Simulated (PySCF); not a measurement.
# C8H9PS at 2 levels of theory: results, times and hardware

C8H9PS (SMILES CC#CP(C)c1cccs1) has 19 atoms, and is taken here as neutral and with spin multiplicity 1. An NMR calculation at the PBE0/pcSseg-1 level (229 basis functions) finished in 24 s in PySCF, on 1 thread of an AMD EPYC 9R45 (Zen 5).

Neighbour distances: C–S 1.71 to 1.73 Å, C–P 1.77 to 1.85 Å, C–C 1.22 to 1.45 Å, C–H 1.09 to 1.10 Å. NMR calculations, run with PySCF 2.14.0 (with in-house routines). Settings: pcSseg-1 (229 functions); density fitting. Each run used 1 thread of an AMD EPYC 9R45 (Zen 5).

| Method | Mean C shielding (ppm) | Mean H shielding (ppm) | HOMO–LUMO gap (eV) | Wall time | Notes |
| --- | --- | --- | --- | --- | --- |
| PBE0 | 86.4 | 27.48 | 5.61 | 24 s | continuum solvent, chloroform; also field gradients |
| ωB97X-D | 86.0 | 27.78 | 9.04 | 30 s |  |

No ratio is drawn from the two times, since the runs differ in settings.

Each time is the wall time of a single run on a host shared with other jobs, which makes it rough. The results hold for the settings shown, and need not be converged.
